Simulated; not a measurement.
# C4H6Na at 2 levels of theory: results, times and hardware

C4H6Na (SMILES [CH2][C]([Na])=CC) has 11 atoms, and is taken here as neutral and with spin multiplicity 2. A run at the r²SCAN-D4/def2-SVP level (101 basis functions) needed 4.8 s, on 2 threads of an Arm Neoverse V1. Every run below took under ten seconds.

Neighbour distances: Na–C 2.54 Å, C–C 1.33 to 1.50 Å, C–H 1.08 to 1.09 Å. Single points, computed with an electronic-structure code. Settings: unrestricted. Each one ran with 2 threads of an Arm Neoverse V1.
- r²SCAN-D4 (def2-SVP, 101 functions; no search from other starts): 4.8 s; energy −317.92951 hartree
- HF (STO-3G, 35 functions): 0.20 s; energy −312.79185 hartree

No cost ratio is given, since the runs differ in settings. ⟨S²⟩ of the unrestricted determinant reaches 0.96, against 0.75 for a pure spin state.

The r²SCAN-D4/def2-SVP run was launched with `dft run input.yaml --threads 2 --pin off --max-ram 4350MiB --events-out events.jsonl --progress --plain --runs-dir runs`.

Each time is the wall time of a single run on a shared host, where other jobs can slow it. The program was a development build of December 2026, and later builds may differ in speed. Unless noted, its times include a search for a lower state from other starts. Results belong to these settings; their convergence is not shown here.
